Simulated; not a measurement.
# The cost of calculations on C7H7ClF

C7H7ClF (SMILES FC(Cl)C1=CC=C[CH+]C1) has 16 atoms, and is taken here with a charge of +1 and with spin multiplicity 1. A run at the CCSD(T)/def2-SVP level (165 basis functions) finished in 65 s, on 4 threads of an Arm Neoverse V1. Every run below took under five minutes.

Neighbour distances: C–Cl 1.80 Å, C–F 1.35 Å, C–C 1.37 to 1.50 Å, C–H 1.09 to 1.12 Å. Single points, computed with an electronic-structure code. Each one ran with 4 threads of an Arm Neoverse V1.

| Method | Basis | Energy (hartree) | Correlation energy (hartree) | Wall time | Notes |
| --- | --- | --- | --- | --- | --- |
| MP2 | def2-TZVPP (388 functions) | −829.47993 | −1.52375 | 18 s | 13 frozen orbitals |
| CCSD(T) | def2-SVP (165 functions) | −828.70687 | −1.32977 | 65 s | 13 frozen orbitals |

No ratio is drawn from the two times, since the runs differ in settings.

Another geometry was used too. Neighbour distances: C–Cl 1.82 Å, C–F 1.35 Å, C–C 1.37 to 1.49 Å, C–H 1.08 to 1.11 Å. Single point, run with an electronic-structure code. Settings: def2-SVP (165 functions); no search from other starts. r²SCAN-D4 took 2.5 s on 4 threads of an Arm Neoverse V1. Result: energy −830.04531 hartree.

The CCSD(T)/def2-SVP run was launched with `dft run input.yaml --threads 4 --pin off --max-ram 7830MiB --events-out events.jsonl --progress --plain --runs-dir runs`.

Times are wall-clock times, each measured once on a host shared with other jobs, which makes it rough. The times of the program are those of a development build of December 2026. Unless noted, its times include a search for a lower state from other starts. The results hold for the settings shown, and need not be converged.
